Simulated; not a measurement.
# How long does PBE0 take for Si2H2O5?

Si2H2O5 has 9 atoms, and is taken here with a charge of +1 and with spin multiplicity 2. A geometry optimisation at the PBE0-D4/def2-TZVPP level (267 basis functions) needed 4.9 min, on 4 threads of an Arm Neoverse V1. Every run below took under ten minutes.

Neighbour distances at the start: Si–Si 2.38 Å, Si–O 1.58 to 1.78 Å, O–H 0.98 Å. Geometry optimisations, computed with an electronic-structure code. Settings: unrestricted.

| Method | Basis | Energy (hartree) | Wall time | Hardware |
| --- | --- | --- | --- | --- |
| PBE-D4 | def2-SVP (116 functions) | −955.03579 | 15 s | 4 threads, Intel Xeon Platinum 8259CL (Cascade Lake) |
| HF | 6-31G* (117 functions) | −953.25610 | 38 s | 4 threads, Intel Xeon Platinum 8259CL (Cascade Lake) |
| PBE0-D4 | def2-TZVPP (267 functions) | −955.78562 | 4.9 min | 4 threads, Arm Neoverse V1 |

No ratio to PBE-D4/def2-SVP is drawn for PBE0-D4/def2-TZVPP, since the runs differ in hardware and settings.

The PBE0-D4/def2-TZVPP run was launched with `dft run input.yaml --threads 4 --pin off --max-ram 10240MiB --backend cpu --events-out ev --progress --plain --runs-dir out`.

Times are wall-clock times, each measured once on a shared host, where other jobs can slow it. The times of the program are those of a development build of December 2026. Unless noted, its times include a search for a lower state from other starts. Results belong to these settings; their convergence is not shown here.
